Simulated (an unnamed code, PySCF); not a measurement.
# What r²SCAN and CCSD(T) cost for C6H4F3N

C6H4F3N (SMILES FC(F)(F)c1ccncc1) has 14 atoms, and is taken here as neutral and with spin multiplicity 1. A run at the CCSD(T)/def2-SVP level (160 basis functions) took 4.2 min in the unnamed code, on 2 threads of an Intel Xeon at 2.5 GHz (Skylake/Cascade Lake).

Neighbour distances: C–F 1.33 to 1.34 Å, C–N 1.33 Å, C–C 1.39 to 1.51 Å, C–H 1.09 to 1.10 Å. Single points, run with the unnamed code. Each run used 2 threads of an Intel Xeon at 2.5 GHz (Skylake/Cascade Lake).
- MP2 (def2-TZVPP, 366 functions; 10 frozen orbitals): 70 s; energy −584.41587 hartree, correlation energy −1.86807 hartree
- CCSD(T) (def2-SVP, 160 functions; 10 frozen orbitals): 4.2 min; energy −583.42318 hartree, correlation energy −1.56404 hartree

No cost ratio is given, since the runs differ in settings.

Another geometry was used too. Neighbour distances: C–F 1.34 to 1.35 Å, C–N 1.32 Å, C–C 1.39 to 1.51 Å, C–H 1.08 Å. NMR calculation, computed with PySCF 2.14.0 (with in-house routines). Settings: pcSseg-1 (190 functions); density fitting; PBE0. Result: mean C shielding 46.6 ppm, mean H shielding 23.22 ppm, HOMO–LUMO gap 6.30 eV.

Neighbour distances: C–F 1.34 to 1.35 Å, C–N 1.32 Å, C–C 1.39 to 1.51 Å, C–H 1.08 Å. Single point, run with the unnamed code. Settings: def2-SVP (160 functions); no search from other starts. r²SCAN-D4 took 7.5 s on 2 threads of an Intel Xeon at 2.5 GHz (Skylake/Cascade Lake). Result: energy −584.60876 hartree, HOMO–LUMO gap 4.19 eV.

The CCSD(T)/def2-SVP run was launched with `dft run input.yaml --threads 2 --pin off --max-ram 5220MiB --events-out events.jsonl --progress --plain --runs-dir runs`.

Each time is the wall time of a single run on a shared host, where other jobs can slow it. The unnamed code was a development build of December 2026, and later builds may differ in speed. Unless noted, its times include a search for a lower state from other starts. The results hold for the settings shown, and need not be converged.
